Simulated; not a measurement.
# C5H3GeO5W: results and run times by method

C5H3GeO5W has 15 atoms, and is taken here with a charge of −1 and with spin multiplicity 1. A run at the RPA@PBE/def2-SVPD level (312 basis functions) finished in 23 s, on 4 threads of an Intel Xeon Platinum 8124M, building on an earlier run. Every run below took under a minute.

Neighbour distances: W–Ge 2.72 Å, W–C 2.01 to 2.05 Å, C–O 1.17 to 1.18 Å, Ge–H 1.58 Å. Single points, run with an electronic-structure code. Settings: no search from other starts; core potential; started from an earlier run. Each one ran with 4 threads of an Intel Xeon Platinum 8124M.
- PBE-D4 (def2-SVPD, 312 functions): 7.0 s; energy −2711.28572 hartree, HOMO–LUMO gap 3.11 eV
- r²SCAN-D4 (def2-TZVPD, 509 functions): 18 s; energy −2712.79232 hartree, HOMO–LUMO gap 3.38 eV
- PBE0-D4 (def2-SVPD, 312 functions): 13 s; energy −2711.23079 hartree, HOMO–LUMO gap 4.81 eV
- MP2 (def2-SVPD, 312 functions; 19 frozen orbitals): 18 s; energy −2708.91113 hartree, correlation energy −2.31364 hartree
- RPA@PBE (def2-SVPD, 312 functions; 19 frozen orbitals): 23 s; energy −2709.71937 hartree, correlation energy −3.28517 hartree

No ratio to PBE-D4/def2-SVPD is drawn for the higher levels, because of different settings or a start from an earlier run.

The RPA@PBE/def2-SVPD run was launched with `dft run in.yaml --threads 4 --pin off --events-out ev --progress --plain --max-ram 6963MiB`.

Times are wall-clock times, each measured once on a host shared with other jobs, which makes it rough. The program was a development build of December 2026, and later builds may differ in speed. Results belong to these settings; their convergence is not shown here.
